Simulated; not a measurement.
# Ca2MgSe3: results and run times by method

The system is a crystal of composition Ca2MgSe3. A run at the r²SCAN level (6 atoms, 8×8×8 k mesh) took 29 s, on 2 threads of an Arm Neoverse V1. Every run below took under a minute.

Cell: 6 atoms, space group I4/mmm, edges of 9.116 Å, angles of 153.9°, 153.9° and 37.2°, 24.38 Å³ per atom. Single points with forces, stress and bands on a path, run with an electronic-structure code. Settings: an 8×8×8 k mesh; no spin polarisation. Each run used 2 threads of an Arm Neoverse V1.
- PBE (plane waves to 420 eV with PAW): 16 s; gap 2.16 eV, pressure 0.7 GPa, largest force 0.009 eV/Å
- r²SCAN (plane waves to 500 eV with PAW): 29 s; gap 2.62 eV, pressure 0.0 GPa, largest force 0.003 eV/Å

No cost ratio is given, since the runs differ in settings.

The r²SCAN run was launched with `dft run input.yaml --threads 2 --pin off --max-ram 3686MiB --backend cpu --events-out ev --progress --plain --runs-dir out`.

Times are wall-clock times, each measured once on a shared host, where other jobs can slow it. The times of the program are those of a development build of December 2026. Gaps are read on the k mesh, which can miss the band edges. The results hold for the settings shown, and need not be converged.
